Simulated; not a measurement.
How long does CCSD(T) take for C5H7BO3?

C5H7BO3 (SMILES O=C1OCC(C2[BH2-]C2)=[O+]1) has 16 atoms, and is taken here as neutral and with spin multiplicity 1. A run at the CCSD(T)/def2-SVP level (161 basis functions) finished in 2.7 min, on 2 threads of an Arm Neoverse V1.

Neighbour distances include: C–O 1.19 to 1.43 Å, C–C 1.36 to 1.51 Å, B–C 1.58 to 1.95 Å, C–H 1.10 to 1.11 Å. Single points, computed with an electronic-structure code. Hardware for each run: 2 threads of an Arm Neoverse V1.

Method   Basis                       Energy (hartree)  Correlation energy (hartree)  Wall time  Notes
MP2      def2-TZVPP (377 functions)  −444.42193        −1.59788                      41 s       9 frozen orbitals
CCSD(T)  def2-SVP (161 functions)    −443.70031        −1.39150                      2.7 min    9 frozen orbitals

No cost ratio is given, since the runs differ in settings.

The CCSD(T)/def2-SVP run was launched with:
    dft run input.yaml --threads 2 --pin off --max-ram 5220MiB --events-out events.jsonl --progress --plain --runs-dir runs

Times are wall-clock times, each measured once on a host shared with other jobs, which makes it rough. The program was a development build of December 2026, and later builds may differ in speed. Unless noted, its times include a search for a lower state from other starts. Results belong to these settings; their convergence is not shown here.
